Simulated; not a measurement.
# What r²SCAN and PBE0 cost for CH7OSiTe

CH7OSiTe (SMILES C[SiH](O)[TeH2+]) has 11 atoms, and is taken here with a charge of +1 and with spin multiplicity 3, which need not be its ground state. A run at the PBE0/def2-TZVPD level (242 basis functions) took 2.3 min, on 2 threads of an Intel Xeon at 2.5 GHz (Skylake/Cascade Lake). Every run below took under five minutes.

Neighbour distances include: Si–Te 2.69 Å, Si–O 1.63 Å, Si–C 1.84 Å, Te–H 1.67 Å. Single point, computed with an electronic-structure code. Settings: def2-TZVPD (242 functions); unrestricted; core potential. PBE0 took 2.3 min on 2 threads of an Intel Xeon at 2.5 GHz (Skylake/Cascade Lake). Result: energy −674.48255 hartree.

Another geometry was used too. Neighbour distances include: Si–Te 2.68 Å, Si–O 1.61 Å, Si–C 1.89 Å, Te–H 1.62 Å. Single point, run with an electronic-structure code. Settings: def2-SVP (107 functions); unrestricted; no search from other starts; core potential. r²SCAN-D4 took 8.1 s on 2 threads of an Intel Xeon at 2.5 GHz (Skylake/Cascade Lake). Result: energy −674.47181 hartree.

The PBE0/def2-TZVPD run was launched with `dft run input.yaml --threads 2 --pin off --max-ram 4350MiB --events-out events.jsonl --progress --plain --runs-dir runs`.

Each time is the wall time of a single run on a host shared with other jobs, which makes it rough. The times of the program are those of a development build of December 2026. Unless noted, its times include a search for a lower state from other starts. Results belong to these settings; their convergence is not shown here.
